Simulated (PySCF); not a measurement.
C6H5ClO: results and run times by method

C6H5ClO (SMILES Oc1cccc(Cl)c1) has 13 atoms, and is taken here as neutral and with spin multiplicity 1. An NMR calculation at the PBE0/pcSseg-2 level (365 basis functions) needed 98 s in PySCF, on 1 thread of an Intel Xeon Platinum 8375C (Ice Lake). Every run below took under five minutes.

Neighbour distances include: C–Cl 1.73 Å, C–O 1.35 Å, C–C 1.38 to 1.39 Å, O–H 0.96 Å. NMR calculations, computed with PySCF 2.14.0 (with in-house routines). Settings: pcSseg-2 (365 functions); density fitting. Each one ran with 1 thread of an Intel Xeon Platinum 8375C (Ice Lake).

Method   Mean C shielding (ppm)  Mean H shielding (ppm)  HOMO–LUMO gap (eV)  Wall time  Notes
KT3      55.7                    25.37                   4.35                2.6 min
B97-2    49.4                    25.17                   5.91                93 s
PBE0     47.3                    25.00                   6.18                98 s       also field gradients
ωB97X-D  45.8                    25.09                   9.65                2.2 min

With matching settings and hardware, ωB97X-D took about 0.86 times as long as KT3. A ratio under one can come from fewer iterations or a quieter host. No ratio to KT3 is drawn for PBE0, since the runs differ in settings.

Each time is the wall time of a single run on a shared host, where other jobs can slow it. The results hold for the settings shown, and need not be converged.
